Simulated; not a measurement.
# Timings for C8H23GeN3: PBE, MP2 and more

C8H23GeN3 has 35 atoms, and is taken here as neutral and with spin multiplicity 1. A run at the MP2/def2-SVP level (301 basis functions) needed 20 s, on 4 threads of an Arm Neoverse V1, building on an earlier run. Every run below took under a minute.

Neighbour distances include: Ge–N 1.84 to 1.85 Å, Ge–C 1.96 Å, C–N 1.44 to 1.45 Å, C–C 1.53 Å. Single points, run with an electronic-structure code. Settings: no search from other starts. Hardware for each run: 4 threads of an Arm Neoverse V1.

| Method | Basis | Energy (hartree) | Correlation energy (hartree) | HOMO–LUMO gap (eV) | Wall time | Notes |
| --- | --- | --- | --- | --- | --- | --- |
| PBE-D4 | def2-SVP (301 functions) | −2558.40968 | – | 4.69 | 9.0 s | started from an earlier run |
| r²SCAN-D4 | def2-TZVP (527 functions) | −2559.84806 | – | 5.09 | 31 s | started from an earlier run |
| HF | 6-31G (172 functions) | −2554.50469 | – | 13.88 | 4.4 s |  |
| B3LYP-D4 | 6-31G (172 functions) | −2559.60347 | – | 6.63 | 8.0 s |  |
| PBE0-D4 | def2-SVP (301 functions) | −2558.54519 | – | 6.87 | 18 s | started from an earlier run |
| MP2 | def2-SVP (301 functions) | −2556.33960 | −1.90643 | – | 20 s | 20 frozen orbitals; started from an earlier run |

On like hardware and at like settings, B3LYP-D4/6-31G took about 1.8 times as long as HF/6-31G. No ratio to HF/6-31G is drawn for PBE0-D4/def2-SVP or MP2/def2-SVP, since the runs differ in settings.

The MP2/def2-SVP run was launched with `dft run in.yaml --threads 4 --pin off --events-out ev --progress --plain --max-ram 6963MiB`.

Each time is the wall time of a single run on a shared host, where other jobs can slow it. The program was a development build of December 2026, and later builds may differ in speed. The results hold for the settings shown, and need not be converged.
